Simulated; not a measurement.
# CeSe2: results and run times by method

The system is a crystal of composition CeSe2. A run at the HSE06 level (6 atoms, 6×6×6 k mesh) finished in 8.5 min, on 4 threads of an Arm Neoverse V1. Every run below took under ten minutes.

Cell: 6 atoms, space group R-3m, edges of 13.346 Å, angles of 18.5°, 34.94 Å³ per atom. Single points with forces, stress, populations and fields on a grid, run with an electronic-structure code. Settings: no spin polarisation. Each run used 4 threads of an Arm Neoverse V1.
- PBE (plane waves to 420 eV with PAW; 8×8×8 mesh; also bands on a path, DOS and Bader charges): 83 s; gap 0.93 eV, pressure 0.0 GPa, largest force 0.001 eV/Å
- r²SCAN (plane waves to 500 eV with PAW; 8×8×8 mesh): 80 s; gap 1.10 eV, pressure −0.6 GPa, largest force 0.027 eV/Å
- HSE06 (plane waves to 420 eV with PAW; 6×6×6 mesh): 8.5 min; gap 1.87 eV, pressure −1.7 GPa, largest force 0.255 eV/Å

No ratio to PBE is drawn for r²SCAN or HSE06, since the runs differ in settings.

Starting cell: 6 atoms, space group R-3m, edges of 12.296 Å, angles of 20.1°, 32.04 Å³ per atom. Relaxations at fixed volume, computed with an electronic-structure code. Settings: a 6×6×6 k mesh; no spin polarisation. Each one ran with 8 threads of an Arm Neoverse V2.
- BLYP-D3(BJ) (plane waves to 420 eV with PAW): 23 s; gap 0.76 eV
- r²SCAN+rVV10 (plane waves to 500 eV with PAW): 51 s; gap 1.07 eV

No cost ratio is given, since the runs differ in settings.

The HSE06 run was launched with `dft run input.yaml --threads 4 --pin off --max-ram 8192MiB --backend cpu --events-out ev --progress --plain --runs-dir out`.

Times are wall-clock times, each measured once on a shared host, where other jobs can slow it. The times of the program are those of a development build of December 2026. Gaps are read on the k mesh, which can miss the band edges. The results hold for the settings shown, and need not be converged.
